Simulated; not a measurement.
# The cost of calculations on CuGaBr4

The system is a crystal of composition CuGaBr4. A relaxation of cell and atoms at the r²SCAN+rVV10 level (6 atoms, 4×4×6 k mesh) finished in 3.1 min, on 2 threads of an Arm Neoverse N1.

Starting cell: 6 atoms, space group Cmmm, edges of 6.311, 6.311 and 3.721 Å, angles of 90°, 90° and 83.7°, 24.55 Å³ per atom. Relaxation of cell and atoms, run with an electronic-structure code. Further output: fields on a grid. Settings: plane waves to 500 eV with PAW; a 4×4×6 k mesh; no spin polarisation. r²SCAN+rVV10 took 3.1 min on 2 threads of an Arm Neoverse N1. Result: relaxed volume 24.62 Å³/atom, no gap.

Starting cell: 6 atoms, space group P1, edges of 6.402, 6.298 and 3.770 Å, angles of 90.2°, 88.8° and 83.8°, 25.18 Å³ per atom. Relaxation of cell and atoms, computed with an electronic-structure code. Settings: plane waves to 420 eV with PAW; a 4×4×6 k mesh; no spin polarisation. PBEsol took 5.6 min on 2 threads of an Arm Neoverse N1. Result: relaxed volume 24.63 Å³/atom, gap 0.03 eV.

The r²SCAN+rVV10 run was launched with `dft run input.yaml --threads 2 --pin off --max-ram 2211MiB --backend cpu --events-out ev --progress --plain --runs-dir out`.

Times are wall-clock times, each measured once on a shared host, where other jobs can slow it. The program was a development build of December 2026, and later builds may differ in speed. Gaps are read on the k mesh, which can miss the band edges. The results hold for the settings shown, and need not be converged.
